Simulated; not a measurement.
# Timings for AgGe2: PBE, PBE0 and more

AgGe2 has 3 atoms, and is taken here with a charge of +1 and with spin multiplicity 1. A run at the PBE0-D4/def2-TZVP level (136 basis functions) took 3.2 s, on 4 threads of an Arm Neoverse V2, building on an earlier run. Every run below took under a minute.

Neighbour distances: Ag–Ge 2.56 Å, Ge–Ge 2.31 Å. Single points, run with an electronic-structure code. Settings: def2-TZVP (136 functions); no search from other starts; core potential; started from an earlier run. Each run used 4 threads of an Arm Neoverse V2.
- PBE-D4: 3.2 s; energy −4300.10862 hartree
- r²SCAN-D4: 13 s; energy −4300.73396 hartree
- PBE0-D4: 3.2 s; energy −4300.18303 hartree, HOMO–LUMO gap 1.22 eV

No ratio to PBE-D4 is drawn for r²SCAN-D4 or PBE0-D4, because of a start from an earlier run.

The PBE0-D4 run was launched with `dft run in.yaml --threads 4 --pin off --events-out ev --progress --plain --max-ram 3916MiB`.

Times are wall-clock times, each measured once on a host shared with other jobs, which makes it rough. The times of the program are those of a development build of December 2026. The results hold for the settings shown, and need not be converged.
